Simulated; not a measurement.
How long does CAM-B3LYP take for CH5BFNSi?

CH5BFNSi has 10 atoms, and is taken here with a charge of −1 and with spin multiplicity 2. A run at the CAM-B3LYP/cc-pVTZ-DK level (224 basis functions) took 18 s, on 4 threads of an Arm Neoverse V1. Every run below took under a minute.

Neighbour distances include: Si–N 1.74 Å, B–Si 2.00 Å, C–F 1.34 Å, C–N 1.23 Å. Single point with forces, computed with an electronic-structure code. Settings: 6-31++G** (124 functions); unrestricted. revPBE took 4.8 s on 4 threads of an Arm Neoverse V1. Result: energy −509.90533 hartree.

Another geometry was used too. Neighbour distances include: Si–N 1.86 Å, B–Si 2.15 Å, C–F 1.62 Å, C–N 1.46 Å. The geometry need not be a minimum. Single point with forces, computed with an electronic-structure code. Settings: cc-pVTZ-DK (224 functions); unrestricted. CAM-B3LYP took 18 s on 4 threads of an Arm Neoverse V1. Result: energy −510.59581 hartree.

The CAM-B3LYP/cc-pVTZ-DK run was launched with:
    dft run in.yaml --threads 4 --pin off --events-out ev --progress --plain --max-ram 10444MiB

Times are wall-clock times, each measured once on a host shared with other jobs, which makes it rough. The program was a development build of December 2026, and later builds may differ in speed. Unless noted, its times include a search for a lower state from other starts. Results belong to these settings; their convergence is not shown here.
